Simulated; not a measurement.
How long does r²SCAN take for C3P2?

The system is a crystal of composition C3P2. A run at the r²SCAN level (5 atoms, 12×12×12 k mesh) needed 85 s, on 1 thread of an Intel Xeon at 2.5 GHz (Skylake/Cascade Lake).

Starting cell: 5 atoms, space group R3m, edges of 10.735 Å, angles of 14.2°, 12.97 Å³ per atom. Relaxation of cell and atoms, computed with an electronic-structure code. Further output: fields on a grid. Settings: plane waves to 420 eV with PAW; a 12×12×12 k mesh; no spin polarisation. PBE took 14 min on 1 thread of an Intel Xeon at 2.5 GHz (Skylake/Cascade Lake). Result: relaxed volume 13.79 Å³/atom, no gap.

Another cell: 5 atoms, space group R3m, edges of 11.401 Å, angles of 13.4°, 13.79 Å³ per atom. Single point with forces and stress, computed with an electronic-structure code. Settings: plane waves to 500 eV with PAW; a 12×12×12 k mesh; no spin polarisation. r²SCAN took 85 s on 1 thread of an Intel Xeon at 2.5 GHz (Skylake/Cascade Lake). Result: no gap, pressure −2.0 GPa, largest force 0.538 eV/Å.

The forces show that the atoms are well away from equilibrium.

The r²SCAN run was launched with:
    dft run input.yaml --threads 1 --pin off --max-ram 2560MiB --backend cpu --events-out ev --progress --plain --runs-dir out

Each time is the wall time of a single run on a host shared with other jobs, which makes it rough. The times of the program are those of a development build of December 2026. Results belong to these settings; their convergence is not shown here.
